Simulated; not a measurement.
# Ge2Si2H at 4 levels of theory: results, times and hardware

Ge2Si2H (SMILES [SiH]1[Si]2=[Ge]=[Ge]12) has 5 atoms, and is taken here as neutral and with spin multiplicity 2. A run at the CCSD(T)/def2-SVP level (105 basis functions) took 27 s, on 2 threads of an Intel Xeon 6975P-C (Granite Rapids).

Neighbour distances: Ge–Ge 2.50 Å, Ge–Si 2.38 to 2.67 Å, Si–Si 2.32 Å, Si–H 1.52 Å. Single points, computed with an electronic-structure code. Settings: unrestricted. Hardware for each run: 2 threads of an Intel Xeon 6975P-C (Granite Rapids).
- PBE0 (def2-TZVPD, 203 functions; also forces): 15 s; energy −4732.81435 hartree, dipole 0.41 D
- MP2 (def2-TZVPP, 194 functions; 28 frozen orbitals): 31 s; energy −4729.82169 hartree, correlation energy −0.68847 hartree
- CCSD(T) (def2-SVP, 105 functions; 28 frozen orbitals): 27 s; energy −4729.05610 hartree, correlation energy −0.65226 hartree

No ratio to PBE0/def2-TZVPD is drawn for MP2/def2-TZVPP or CCSD(T)/def2-SVP, since the runs differ in settings. ⟨S²⟩ of the unrestricted determinant reaches 0.95, against 0.75 for a pure spin state.

Another geometry was used too. Neighbour distances: Ge–Ge 2.46 Å, Ge–Si 2.30 to 2.62 Å, Si–Si 2.29 Å, Si–H 1.51 Å. Single point, run with an electronic-structure code. Settings: def2-SVP (105 functions); unrestricted; no search from other starts. r²SCAN-D4 took 2.7 s on 2 threads of an Intel Xeon 6975P-C (Granite Rapids). Result: energy −4732.79951 hartree.

The CCSD(T)/def2-SVP run was launched with `dft run input.yaml --threads 2 --pin off --max-ram 4350MiB --events-out events.jsonl --progress --plain --runs-dir runs`.

Each time is the wall time of a single run on a shared host, where other jobs can slow it. The program was a development build of December 2026, and later builds may differ in speed. Unless noted, its times include a search for a lower state from other starts. The results hold for the settings shown, and need not be converged.
